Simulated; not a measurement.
# What PBE and PBE0 cost for C4H6PtS4

C4H6PtS4 has 15 atoms, and is taken here with a charge of +1 and with spin multiplicity 2. A run at the PBE0-D4/def2-TZVP level (348 basis functions) needed 36 s, on 4 threads of an Intel Xeon Platinum 8175M (Skylake).

Neighbour distances: Pt–S 2.36 Å, C–S 1.69 Å, C–C 1.49 Å, C–H 1.10 Å. Single points, run with an electronic-structure code. Settings: def2-TZVP (348 functions); unrestricted; no search from other starts; core potential. Each run used 4 threads of an Intel Xeon Platinum 8175M (Skylake).
- PBE-D4 (started from an earlier run): 11 s; energy −1867.32362 hartree
- r²SCAN-D4 (started from an earlier run): 25 s; energy −1867.99042 hartree
- PBE0-D4: 36 s; energy −1867.38086 hartree

No ratio to PBE-D4 is drawn for r²SCAN-D4 or PBE0-D4, because of different settings or a start from an earlier run.

The PBE0-D4 run was launched with `dft run in.yaml --threads 4 --pin off --events-out ev --progress --plain --max-ram 8704MiB`.

Times are wall-clock times, each measured once on a host shared with other jobs, which makes it rough. The times of the program are those of a development build of December 2026. The results hold for the settings shown, and need not be converged.
